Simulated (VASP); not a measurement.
# Mn2As: results and run times by method

The system is a crystal of composition Mn2As. A relaxation of cell and atoms at the r²SCAN-D4 level (6 atoms, 7×7×5 k mesh) took 3.7 h in VASP, with 1 MPI rank on an Intel Xeon (Emerald Rapids).

Starting cell: 6 atoms, space group P4/nmm, edges of 3.769, 3.769 and 6.278 Å, angles of 90°, 14.86 Å³ per atom. Relaxations of cell and atoms, computed with VASP 6.6.1. Further output: populations. Settings: a 7×7×5 k mesh; spin-polarised.

| Method | Basis | Relaxed volume (Å³/atom) | Gap (eV) | Wall time | Hardware |
| --- | --- | --- | --- | --- | --- |
| LDA | PAW (As, Mn_pv), 500 eV | 11.98 | none | 41 min | 1 MPI rank, AMD EPYC (Zen 5) |
| PBEsol | PAW (As, Mn_pv), 500 eV | 12.91 | none | 32 min | 1 MPI rank, Intel Xeon (Emerald Rapids) |
| r²SCAN-D4 | PAW (As, Mn_pv), 550 eV | 15.36 | none | 3.7 h | 1 MPI rank, Intel Xeon (Emerald Rapids) |

No ratio to LDA is drawn for r²SCAN-D4, since the runs differ in hardware and settings. The time of r²SCAN-D4 includes a first relaxation with PBE, which took 68 min.

Each step of the r²SCAN-D4 run was launched with `mpirun -np 1 vasp_std > vasp.out`.

Each time is the wall time of a single run on a host shared with other jobs, which makes it rough. Results belong to these settings; their convergence is not shown here.
